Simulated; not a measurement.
# Li2Ge2O5: results and run times by method

The system is a crystal of composition Li2Ge2O5. A run at the r²SCAN level (18 atoms, 4×4×4 k mesh) needed 90 s, on 1 thread of an Arm Neoverse V2.

Cell: 18 atoms, space group Ccc2, edges of 8.203, 8.203 and 4.949 Å, angles of 90°, 90° and 137.5°, 12.49 Å³ per atom. Single points with forces, stress, populations and field gradients, run with an electronic-structure code. Settings: a 4×4×4 k mesh; no spin polarisation. Each one ran with 1 thread of an Arm Neoverse V2.

| Method | Basis | Gap (eV) | Pressure (GPa) | Largest force (eV/Å) | Wall time | Notes |
| --- | --- | --- | --- | --- | --- | --- |
| PBE | PAW, 420 eV | 3.54 | 5.0 | 0.397 | 46 s | also fields on a grid |
| r²SCAN | PAW, 500 eV | 4.11 | −0.3 | 0.201 | 90 s |  |

No cost ratio is given, since the runs differ in settings.

The r²SCAN run was launched with `dft run input.yaml --threads 1 --pin off --max-ram 2560MiB --backend cpu --events-out ev --progress --plain --runs-dir out`.

Each time is the wall time of a single run on a host shared with other jobs, which makes it rough. The program was a development build of December 2026, and later builds may differ in speed. Gaps are read on the k mesh, which can miss the band edges. Results belong to these settings; their convergence is not shown here.
